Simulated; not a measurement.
# W23CuS48: results and run times by method

The system is a supercell of composition W23CuS48 with a charge of −1 per cell. A run at the HSE06 level (72 atoms, 1×1×1 shifted k mesh) finished in 26 s, on one NVIDIA H100 GPU and 4 threads of an AMD EPYC 7R13 (Zen 3), building on an earlier run. Every run below took under a minute.

Cell: 72 atoms, edges of 10.833, 10.833 and 12.165 Å, angles of 90°, 90° and 120°, 17.17 Å³ per atom. Single points with forces, computed with an electronic-structure code. Settings: no spin polarisation. Each run used one NVIDIA H100 GPU and 4 threads of an AMD EPYC 7R13 (Zen 3).

| Method | Basis | k mesh | Gap (eV) | Largest force (eV/Å) | Wall time | Notes |
| --- | --- | --- | --- | --- | --- | --- |
| PBE | PAW (an earlier set), 420 eV | 2×2×2 shifted | 0.26 | 0.202 | 12 s | started from an earlier run; also populations and analysis of states |
| r²SCAN | PAW (an earlier set), 500 eV | 2×2×2 shifted | 0.32 | 0.363 | 8.3 s |  |
| HSE06 | PAW (an earlier set), 420 eV | 1×1×1 shifted | 0.80 | 0.577 | 26 s | started from an earlier run; also populations and analysis of states |

No ratio to PBE is drawn for r²SCAN or HSE06, since the runs differ in settings.

Each time is the wall time of a single run on a shared host, where other jobs can slow it. Other jobs may have used the GPU too. The program was a development build of December 2026, and later builds may differ in speed. Gaps lie between the cell's highest filled and lowest empty level on the k mesh. Results belong to these settings; their convergence is not shown here.
